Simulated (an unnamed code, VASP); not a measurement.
# How long does HSE06 take for Si63S?

The system is a supercell of composition Si63S with a charge of +2 per cell. A run at the HSE06 level (64 atoms, 2×2×2 shifted k mesh) took 2.9 min in the unnamed code, on 8 threads of an Intel Xeon Platinum 8488C (Sapphire Rapids).

Cell: 64 atoms, edges of 10.862 Å, angles of 90°, 20.02 Å³ per atom. Single points with forces and field gradients, run with the unnamed code. Settings: a 2×2×2 shifted k mesh; no spin polarisation.

| Method | Basis | Gap (eV) | Largest force (eV/Å) | Wall time | Hardware |
| --- | --- | --- | --- | --- | --- |
| LDA | PAW, 420 eV | 0.67 | 0.017 | 14 s | 8 threads, Intel Xeon at 2.5 GHz (Skylake/Cascade Lake) |
| r²SCAN | PAW, 500 eV | 0.95 | 0.011 | 27 s | 8 threads, Intel Xeon at 2.5 GHz (Skylake/Cascade Lake) |
| HSE06 | PAW, 420 eV | 1.34 | 0.048 | 2.9 min | 8 threads, Intel Xeon Platinum 8488C (Sapphire Rapids) |

No ratio to LDA is drawn for r²SCAN or HSE06, since the runs differ in hardware or settings. The gap is 0.67 eV wider with HSE06 than with LDA.

Another structure of this composition, at the start: 64 atoms, edges of 10.866 Å, angles of 90°, 20.04 Å³ per atom. Relaxation of the atoms, run with the unnamed code. Further output: populations and analysis of states. Settings: plane waves to 420 eV with PAW; a 1×1×1 shifted k mesh; no spin polarisation; symmetry off. HSE06 took 19 s on one NVIDIA GB300 GPU and 8 threads of an Arm Neoverse V2. Result: gap 1.40 eV.

Cell: 64 atoms, edges of 10.866 Å, angles of 90°, 20.04 Å³ per atom. Its atoms' positions may differ from those above. Single points with forces and stress, run with VASP 6.6.1. Settings: a 1×1×1 shifted k mesh; no spin polarisation; symmetry off. Each one ran with 1 MPI rank on an AMD EPYC 9R45 (Zen 5).

| Method | Basis | Largest force (eV/Å) | Notes |
| --- | --- | --- | --- |
| PBEsol | PAW (S, Si), 400 eV | 0.023 |  |
| r²SCAN | PAW (S, Si), 440 eV | 0.073 |  |
| HSE06 | PAW (S, Si), 400 eV | 0.053 | PRECFOCK = Fast |

The HSE06 (unnamed code, single point) run was launched with `dft run input.yaml --threads 8 --pin off --max-ram 24576MiB --backend cpu --events-out ev --progress --plain --runs-dir out`.

Each time is the wall time of a single run on a shared host, where other jobs can slow it. Other jobs may have used the GPU too. The times of the unnamed code are those of a development build of December 2026. Gaps lie between the cell's highest filled and lowest empty level on the k mesh. The results hold for the settings shown, and need not be converged.
